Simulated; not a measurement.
# SnH7OF at 11 levels of theory: results, times and hardware

SnH7OF has 10 atoms, and is taken here as neutral and with spin multiplicity 1. A run at the CCSD(T)/def2-TZVPP level (210 basis functions) took 26 s, on 4 threads of an AMD EPYC 9R45 (Zen 5). Every run below took under a minute.

Neighbour distances: Sn–F 1.95 Å, Sn–H 1.69 to 1.71 Å, O–H 0.96 to 0.97 Å, H–H 0.75 Å. No bond of normal length joins SnH3F, H2 and H2O, which come within 1.97 Å. The geometry need not be a minimum. Single points, run with an electronic-structure code. Settings: core potential. Each run used 4 threads of an AMD EPYC 9R45 (Zen 5).

| Method | Basis | Energy (hartree) | Correlation energy (hartree) | HOMO–LUMO gap (eV) | Wall time | Notes |
| --- | --- | --- | --- | --- | --- | --- |
| BLYP-D4 | def2-TZVPP (210 functions) | −393.56468 | – | – | 0.50 s |  |
| PBE-D4 | def2-TZVPP (210 functions) | −393.45101 | – | – | 0.50 s |  |
| B97M-V | def2-TZVPP (210 functions) | −393.58910 | – | – | 1.6 s |  |
| r²SCAN-D4 | def2-TZVPP (210 functions) | −393.64120 | – | – | 0.75 s |  |
| B3LYP-D4 | def2-TZVPP (210 functions) | −393.73786 | – | – | 0.60 s |  |
| PBE0-D4 | def2-TZVPP (210 functions) | −393.46479 | – | 8.09 | 0.65 s |  |
| ωB97M-V | def2-TZVPP (210 functions) | −393.51888 | – | – | 1.7 s |  |
| B2PLYP | def2-TZVPP (210 functions) | −393.32300 | – | – | 1.1 s | 6 frozen orbitals |
| MP2 | def2-QZVPP (406 functions) | −392.94972 | −1.14924 | – | 3.8 s | 6 frozen orbitals |
| RPA@PBE | def2-TZVPP (210 functions) | −393.11494 | −1.37862 | – | 1.4 s | 6 frozen orbitals |
| CCSD(T) | def2-TZVPP (210 functions) | −392.72370 | −0.93507 | – | 26 s | 6 frozen orbitals |

With matching settings and hardware, B2PLYP/def2-TZVPP took about 0.72 times as long as B97M-V/def2-TZVPP, RPA@PBE/def2-TZVPP about 0.84 times and CCSD(T)/def2-TZVPP about 16 times. A ratio under one can come from fewer iterations or a quieter host. No ratio to B97M-V/def2-TZVPP is drawn for B3LYP-D4/def2-TZVPP, PBE0-D4/def2-TZVPP or MP2/def2-QZVPP, because of different settings or a very short run.

The CCSD(T)/def2-TZVPP run was launched with `dft run in.yaml --threads 4 --pin off --events-out ev --progress --plain --max-ram 9574MiB`.

Each time is the wall time of a single run on a host shared with other jobs, which makes it rough. The times of the program are those of a development build of December 2026. Unless noted, its times include a search for a lower state from other starts. The results hold for the settings shown, and need not be converged.
